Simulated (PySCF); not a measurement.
# C6H10O2 at 3 levels of theory: results, times and hardware

C6H10O2 (SMILES CC=C(C)CC(=O)O) has 18 atoms, and is taken here as neutral and with spin multiplicity 1. An NMR calculation at the PBE0/pcSseg-1 level (186 basis functions) finished in 34 s in PySCF, on 1 thread of an Arm Neoverse V1. Every run below took under a minute.

Neighbour distances: C–O 1.20 to 1.34 Å, C–C 1.33 to 1.51 Å, O–H 0.97 Å, C–H 1.08 to 1.09 Å. NMR calculations, computed with PySCF 2.14.0 (with in-house routines). Settings: density fitting. Hardware for each run: 1 thread of an Arm Neoverse V1.

| Method | Basis | Mean C shielding (ppm) | Mean H shielding (ppm) | HOMO–LUMO gap (eV) | Wall time | Notes |
| --- | --- | --- | --- | --- | --- | --- |
| B97-D | pcSseg-1 (186 functions) | 96.8 | 28.89 | 4.64 | 50 s |  |
| PBE0 | pcSseg-1 (186 functions) | 99.3 | 28.75 | 6.81 | 34 s | also field gradients |
| mPW1PW91 | 6-31G (92 functions) | 118.3 | 30.07 | 6.73 | 18 s | also fields on a grid |

No ratio to B97-D/pcSseg-1 is drawn for PBE0/pcSseg-1 or mPW1PW91/6-31G, since the runs differ in settings.

Each time is the wall time of a single run on a host shared with other jobs, which makes it rough. The results hold for the settings shown, and need not be converged.
